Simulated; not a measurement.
# CAl2: results and run times by method

CAl2 has 3 atoms, and is taken here as neutral and with spin multiplicity 3, which need not be its ground state. A run at the CCSDT(Q)/cc-pVTZ level (98 basis functions) finished in 44 s, on one NVIDIA H100 GPU and 2 threads of an AMD EPYC 7R13 (Zen 3). Every run below took under five minutes.

Neighbour distances: Al–Al 2.79 Å, Al–C 1.95 Å. Single points, run with an electronic-structure code. Settings: unrestricted.

| Method | Basis | Energy (hartree) | Correlation energy (hartree) | Wall time | Hardware | Notes |
| --- | --- | --- | --- | --- | --- | --- |
| LDA | cc-pVTZ (98 functions) | −520.28704 | – | 16 s | 1 × NVIDIA H100 + 2 threads, AMD EPYC 7R13 (Zen 3) |  |
| PBE | cc-pVTZ (98 functions) | −522.43321 | – | 26 s | 1 × NVIDIA H100 + 2 threads, AMD EPYC 7R13 (Zen 3) |  |
| r²SCAN | cc-pVTZ (98 functions) | −522.67487 | – | 18 s | 1 × NVIDIA H100 + 2 threads, AMD EPYC 7R13 (Zen 3) |  |
| HF | cc-pVTZ (98 functions) | −521.55585 | – | 12 s | 1 thread, AMD EPYC 7R13 (Zen 3) |  |
| B3LYP | cc-pVTZ (98 functions) | −522.79099 | – | 12 s | 1 × NVIDIA H100 + 2 threads, AMD EPYC 7R13 (Zen 3) |  |
| PBE0 | cc-pVTZ (98 functions) | −522.47383 | – | 14 s | 1 × NVIDIA H100 + 2 threads, AMD EPYC 7R13 (Zen 3) |  |
| ωB97M-V | cc-pVTZ (98 functions) | −522.70213 | – | 10 s | 1 × NVIDIA H100 + 2 threads, AMD EPYC 7R13 (Zen 3) |  |
| B2PLYP | cc-pVTZ (98 functions) | −522.47858 | – | 12 s | 1 × NVIDIA H100 + 2 threads, AMD EPYC 7R13 (Zen 3) | 11 frozen orbitals |
| RPA@PBE | cc-pVTZ (98 functions) | −521.93874 | −0.44548 | 29 s | 1 × NVIDIA H100 + 2 threads, AMD EPYC 7R13 (Zen 3) | 11 frozen orbitals |
| CCSD(T) | cc-pVTZ (98 functions) | −521.79104 | −0.23518 | 34 s | 1 × NVIDIA H100 + 2 threads, AMD EPYC 7R13 (Zen 3) | 11 frozen orbitals |
| CCSD(T) | def2-QZVPP (197 functions) | −521.80767 | −0.24504 | 3.0 min | 4 threads, Arm Neoverse V2 | 11 frozen orbitals |
| CCSDT(Q) | cc-pVTZ (98 functions) | −521.79781 | −0.24194 | 44 s | 1 × NVIDIA H100 + 2 threads, AMD EPYC 7R13 (Zen 3) | 11 frozen orbitals |

No ratio to PBE/cc-pVTZ is drawn for the higher levels, because of different hardware or settings or searches for a lower state. ⟨S²⟩ of the unrestricted determinant reaches 3.00, against 2.00 for a pure spin state. CCSDT(Q)/cc-pVTZ lies 6.77 millihartree below CCSD(T)/cc-pVTZ. The T1 diagnostic reaches 0.078, so coupled cluster is less dependable here than usual.

Another geometry was used too. Neighbour distances: Al–Al 2.68 Å, Al–C 1.90 Å. Single points, run with an electronic-structure code. Settings: cc-pVDZ (50 functions); unrestricted. Each run used 1 thread of an Arm Neoverse V1.

| Method | Energy (hartree) | Correlation energy (hartree) | Wall time | Notes |
| --- | --- | --- | --- | --- |
| PBE | −522.41080 | – | 14 s |  |
| MP2 | −522.48108 | −0.14292 | 8.5 s | 11 frozen orbitals; scalar-relativistic |

No cost ratio is given, since the runs differ in settings. ⟨S²⟩ of the unrestricted determinant reaches 3.04, against 2.00 for a pure spin state.

The CCSDT(Q)/cc-pVTZ run was launched with `dft run in.yaml --threads 2 --pin off --events-out ev --progress --plain --max-ram 24576MiB --backend cuda --devices 0, --max-vram 18GiB`.

Each time is the wall time of a single run on a host shared with other jobs, which makes it rough. Other jobs may have used the GPU too. The times of the program are those of a development build of December 2026. Unless noted, its times include a search for a lower state from other starts. The results hold for the settings shown, and need not be converged.
